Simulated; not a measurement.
# The cost of calculations on Si2N2H9F

Si2N2H9F has 14 atoms, and is taken here as neutral and with spin multiplicity 1. A geometry optimisation at the PBE0-D4/def2-SVP level (123 basis functions) needed 18 s, on 4 threads of an AMD EPYC 9R45 (Zen 5). Every run below took under a minute.

Neighbour distances at the start: Si–F 1.61 Å, Si–N 1.71 Å, Si–H 1.47 to 1.50 Å, N–H 1.01 Å. No bond of normal length joins SiN2H5F and SiH4, which come within 2.13 Å. Geometry optimisation, run with an electronic-structure code. Settings: def2-SVP (123 functions). PBE0-D4 took 18 s on 4 threads of an AMD EPYC 9R45 (Zen 5). Result: energy −793.03507 hartree, dipole 2.49 D.

Neighbour distances at the start: Si–F 1.65 Å, Si–N 1.72 to 1.78 Å, Si–H 1.48 to 1.51 Å, N–H 1.02 to 1.03 Å. No bond of normal length joins SiN2H5F and SiH4, which come within 2.02 Å. Geometry optimisation, run with an electronic-structure code. Settings: def2-SVP (123 functions). PBE-D4 took 15 s on 4 threads of an Arm Neoverse V2. Result: energy −792.95711 hartree, dipole 1.98 D.

The PBE0-D4 run was launched with `dft run input.yaml --threads 4 --pin off --max-ram 5120MiB --backend cpu --events-out ev --progress --plain --runs-dir out`.

Times are wall-clock times, each measured once on a shared host, where other jobs can slow it. The times of the program are those of a development build of December 2026. Unless noted, its times include a search for a lower state from other starts. The results hold for the settings shown, and need not be converged.
